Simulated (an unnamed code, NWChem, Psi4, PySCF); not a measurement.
BHF2: results and run times by method

BHF2 has 4 atoms, and is taken here with a charge of +1 and with spin multiplicity 2. A run at the CCSD(T)/def2-TZVPP level (107 basis functions) finished in 72 s in the unnamed code, on 1 thread of an Intel Xeon Platinum 8175M (Skylake).

Neighbour distances: B–F 1.31 Å, B–H 1.19 Å. Single points, computed with the unnamed code. Settings: unrestricted.

Method   Basis                       Energy (hartree)  Correlation energy (hartree)  Wall time  Hardware                                               Notes
PBE      def2-TZVPP (107 functions)  −224.61859        –                             7.5 s      1 thread, Intel Xeon Platinum 8175M (Skylake)
SVWN5    def2-TZVPP (107 functions)  −223.29594        –                             4.8 s      1 thread, Intel Xeon Platinum 8175M (Skylake)
r²SCAN   def2-TZVPP (107 functions)  −224.74524        –                             11 s       1 thread, Intel Xeon Platinum 8175M (Skylake)
HF       def2-TZVPP (107 functions)  −223.84788        –                             6.3 s      1 thread, Intel Xeon Platinum 8175M (Skylake)
B3LYP    def2-TZVPP (107 functions)  −224.84121        –                             9.0 s      1 thread, Intel Xeon Platinum 8175M (Skylake)
HSE06    def2-TZVPP (107 functions)  −224.59747        –                             11 s       1 thread, Intel Xeon Platinum 8175M (Skylake)
PBE0     def2-TZVPP (107 functions)  −224.60657        –                             9.0 s      1 thread, Intel Xeon Platinum 8175M (Skylake)
B2PLYP   def2-TZVPP (107 functions)  −224.70427        –                             20 s       1 thread, Intel Xeon Platinum 8175M (Skylake)          3 frozen orbitals
MP2      def2-TZVPP (107 functions)  −224.43365        −0.58577                      10 s       1 thread, Intel Xeon Platinum 8175M (Skylake)          3 frozen orbitals
RPA@PBE  def2-TZVPP (107 functions)  −224.72373        −0.92808                      15 s       1 thread, Intel Xeon Platinum 8175M (Skylake)          3 frozen orbitals
CCSD(T)  def2-TZVPP (107 functions)  −224.45807        −0.61019                      72 s       1 thread, Intel Xeon Platinum 8175M (Skylake)          3 frozen orbitals
full CI  STO-3G (16 functions)       −220.87440        –                             10 s       1 thread, Intel Xeon Platinum 8488C (Sapphire Rapids)  3 frozen orbitals

No ratio to PBE/def2-TZVPP is drawn for the higher levels, because of different hardware or settings or searches for a lower state. MP2/def2-TZVPP gives 96 % of the correlation energy of CCSD(T)/def2-TZVPP.

The geometry is the same as above. Single points, computed with PySCF 2.14.0. Settings: STO-3G (16 functions); unrestricted.

Method   Energy (hartree)  Correlation energy (hartree)  Notes
PBE      −221.43014        –
r²SCAN   −221.58876        –
HF       −220.72792        –
B3LYP    −221.63360        –
B2PLYP   −221.38704        –                             3 frozen orbitals
MP2      −220.83737        −0.10945                      3 frozen orbitals
CISD     −220.85663        −0.12871                      3 frozen orbitals
CCSD(T)  −220.87212        −0.14420                      3 frozen orbitals
CCSDT    −220.87469        −0.14677                      3 frozen orbitals

CCSDT lies 2.57 millihartree below CCSD(T).

The geometry is the same as above. Single points, computed with Psi4 1.11. Settings: def2-TZVPP (107 functions); unrestricted.

Method      Energy (hartree)  Correlation energy (hartree)  Notes
PBE         −224.61859        –                             also forces
TPSS        −224.86817        –                             also forces
HF          −223.84788        –
PBE0        −224.60657        –                             also forces
DSD-PBEP86  −224.51752        –                             3 frozen orbitals; density fitting for correlation
MP2         −224.43365        −0.58577                      3 frozen orbitals
MP3         −224.42442        −0.57654                      3 frozen orbitals
CCSD        −224.43648        −0.58860                      3 frozen orbitals

MP2 gives 100 % of the correlation energy of CCSD. The T1 diagnostic reaches 0.046, so coupled cluster is less dependable here than usual.

The geometry is the same as above. Single points, computed with NWChem 7.3.0. Settings: def2-TZVPP (107 functions); unrestricted.

Method  Energy (hartree)  Correlation energy (hartree)  Notes
PBE     −224.61859        –
r²SCAN  −224.74523        –
HF      −223.84788        –
PBE0    −224.60657        –
B2PLYP  −224.70427        –                             3 frozen orbitals
MP2     −224.43365        −0.58577                      3 frozen orbitals

The CCSD(T)/def2-TZVPP run was launched with:
    dft run run.yaml --threads 1 --pin off --max-ram 3480MiB --events-out events.jsonl --progress --plain --runs-dir runs

Times are wall-clock times, each measured once on a shared host, where other jobs can slow it. The unnamed code was a development build of December 2026, and later builds may differ in speed. Unless noted, its times include a search for a lower state from other starts. Results belong to these settings; their convergence is not shown here.
